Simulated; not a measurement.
# Y31HO48 at 2 levels of theory: results, times and hardware

The system is a supercell of composition Y31HO48. A run at the HSE06 level (80 atoms, 1×1×1 shifted k mesh) needed 8.7 min, on 16 threads of an Intel Xeon 6975P-C (Granite Rapids). Every run below took under ten minutes.

Starting cell: 80 atoms, edges of 10.544 Å, angles of 90°, 14.65 Å³ per atom. Relaxation of the atoms, computed with an electronic-structure code. Further output: populations. Settings: plane waves to 420 eV with PAW; a 1×1×1 shifted k mesh; no spin polarisation; symmetry off. PBEsol took 3.3 min on 16 threads of an Intel Xeon 6975P-C (Granite Rapids). Result: gap 0.04 eV.

Cell: 80 atoms, edges of 10.544 Å, angles of 90°, 14.65 Å³ per atom. Its atoms' positions may differ from those above. Single point with forces, populations and analysis of states, run with an electronic-structure code. Settings: plane waves to 420 eV with PAW; a 1×1×1 shifted k mesh; no spin polarisation; symmetry off. HSE06 took 8.7 min on 16 threads of an Intel Xeon 6975P-C (Granite Rapids). Result: gap 0.26 eV, largest force 0.815 eV/Å.

At one k point in this cell, the results of HSE06 may be off. The forces show that the atoms are well away from equilibrium.

The HSE06 run was launched with `dft run in.yaml --threads 16 --pin off --max-ram 34200MiB --runs-dir r --events-out ev --progress --plain`.

Each time is the wall time of a single run on a shared host, where other jobs can slow it. The times of the program are those of a development build of December 2026. Gaps lie between the cell's highest filled and lowest empty level on the k mesh. The results hold for the settings shown, and need not be converged.
